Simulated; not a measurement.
Timings for CH3NS: HF and r²SCAN

CH3NS (SMILES CN=S) has 6 atoms, and is taken here as neutral and with spin multiplicity 1. A run at the r²SCAN-D4/def2-SVP level (61 basis functions) finished in 1.3 s, on 1 thread of an Arm Neoverse V2.

Neighbour distances: N–S 1.55 Å, C–N 1.43 Å, C–H 1.09 Å. Single points, run with an electronic-structure code. Each run used 1 thread of an Arm Neoverse V2.

Method     Basis                    Energy (hartree)  Wall time  Notes
r²SCAN-D4  def2-SVP (61 functions)  −492.49387        1.3 s      no search from other starts
HF         STO-3G (22 functions)    −485.96841        0.08 s

No ratio is drawn from the two times, since the runs differ in settings.

The r²SCAN-D4/def2-SVP run was launched with:
    dft run input.yaml --threads 1 --pin off --max-ram 2610MiB --events-out events.jsonl --progress --plain --runs-dir runs

Each time is the wall time of a single run on a host shared with other jobs, which makes it rough. The program was a development build of December 2026, and later builds may differ in speed. Unless noted, its times include a search for a lower state from other starts. Results belong to these settings; their convergence is not shown here.
